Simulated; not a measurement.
# How long does CCSD(T) take for Na2SiH4O?

Na2SiH4O has 8 atoms, and is taken here as neutral and with spin multiplicity 1. A run at the CCSD(T)/pcseg-1 level (72 basis functions) needed 8.7 s, on 1 thread of an Intel Xeon at 2.5 GHz (Skylake/Cascade Lake).

Neighbour distances include: Na–Si 3.20 Å, Na–Na 2.76 Å, Si–O 1.63 Å, Si–H 1.45 to 1.46 Å. Single points, computed with an electronic-structure code. Settings: pcseg-1 (72 functions). Hardware for each run: 1 thread of an Intel Xeon at 2.5 GHz (Skylake/Cascade Lake).

| Method | Energy (hartree) | Correlation energy (hartree) | Wall time | Notes |
| --- | --- | --- | --- | --- |
| PBE-D4 | −691.21626 | – | 4.5 s |  |
| SVWN5 | −688.27636 | – | 3.6 s |  |
| B97M-V | −691.46775 | – | 22 s |  |
| HF | −689.75781 | – | 2.5 s |  |
| B3LYP | −691.73622 | – | 6.3 s |  |
| ωB97M-V | −691.56886 | – | 28 s |  |
| ωB97X-V | −691.51812 | – | 32 s |  |
| B2PLYP | −691.22091 | – | 9.9 s | 8 frozen orbitals |
| MP2 | −690.06792 | −0.31012 | 3.3 s | 8 frozen orbitals |
| RPA@PBE | −690.27147 | −0.54297 | 11 s | 8 frozen orbitals |
| CCSD(T) | −690.10669 | −0.34889 | 8.7 s | 8 frozen orbitals |

With matching settings and hardware, B2PLYP took about 1.6 times as long as B3LYP. No ratio to B3LYP is drawn for MP2, RPA@PBE or CCSD(T), because of different settings or searches for a lower state. MP2 gives 89 % of the correlation energy of CCSD(T). A busy host probably lengthened the runs of HF and MP2.

The CCSD(T) run was launched with `dft run job.yaml --threads 1 --pin off --max-ram 2610MiB --events-out events.jsonl --progress --plain --runs-dir runs`.

Each time is the wall time of a single run on a host shared with other jobs, which makes it rough. The program was a development build of December 2026, and later builds may differ in speed. Unless noted, its times include a search for a lower state from other starts. The results hold for the settings shown, and need not be converged.
